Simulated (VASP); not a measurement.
Timings for Sc2Ga4N: PBE and r²SCAN

The system is a crystal of composition Sc2Ga4N. A run at the r²SCAN level (7 atoms, 12×12×4 k mesh) took 28 min in VASP, with 1 MPI rank on an AMD EPYC (Zen 5).

Cell: 7 atoms, space group P-3m1, edges of 3.225, 3.225 and 13.174 Å, angles of 90°, 90° and 120°, 16.95 Å³ per atom. Single points with forces and stress, computed with VASP 6.6.1. Settings: a 12×12×4 k mesh; no spin polarisation.

Method  Basis                         Gap (eV)  Pressure (GPa)  Largest force (eV/Å)  Wall time  Hardware                      Notes
PBE     PAW (Ga_d, N, Sc_sv), 600 eV  none      0.2             0.048                 8.2 min    1 MPI rank, Intel Xeon        also fields on a grid
r²SCAN  PAW (Ga_d, N, Sc_sv), 660 eV  none      −1.8            0.184                 28 min     1 MPI rank, AMD EPYC (Zen 5)

No cost ratio is given, since the runs differ in hardware and settings. The time of r²SCAN includes a first step with PBE, which took 7.6 min.

Each step of the r²SCAN run was launched with:
    mpirun -np 1 vasp_std > vasp.out

Times are wall-clock times, each measured once on a shared host, where other jobs can slow it. The results hold for the settings shown, and need not be converged.
